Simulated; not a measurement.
# C7H14O2P2Pt at 3 levels of theory: results, times and hardware

C7H14O2P2Pt has 26 atoms, and is taken here with a charge of −1 and with spin multiplicity 2. A run at the B3LYP-D4/def2-SVP level (264 basis functions) finished in 31 s, on 6 threads of an Intel Xeon at 2.5 GHz, building on an earlier run. Every run below took under a minute.

Neighbour distances include: Pt–P 2.46 Å, Pt–C 1.92 Å, C–P 1.85 to 1.87 Å, C–O 1.17 Å. Single points, run with an electronic-structure code. Settings: def2-SVP (264 functions); unrestricted; no search from other starts; core potential. Each one ran with 6 threads of an Intel Xeon at 2.5 GHz.

| Method | Energy (hartree) | Wall time | Notes |
| --- | --- | --- | --- |
| PBE-D4 | −1226.45174 | 35 s | started from an earlier run |
| B3LYP-D4 | −1227.31919 | 31 s | started from an earlier run |
| PBE0-D4 | −1226.47021 | 44 s |  |

No ratio to PBE-D4 is drawn for B3LYP-D4 or PBE0-D4, because of different settings or a start from an earlier run. The highest filled level lies above zero in at least one run, where the extra charge is then held only by the finite basis.

The B3LYP-D4 run was launched with `dft run in.yaml --threads 6 --pin off --events-out ev --progress --plain --max-ram 7833MiB`.

Times are wall-clock times, each measured once on a shared host, where other jobs can slow it. The times of the program are those of a development build of December 2026. The results hold for the settings shown, and need not be converged.
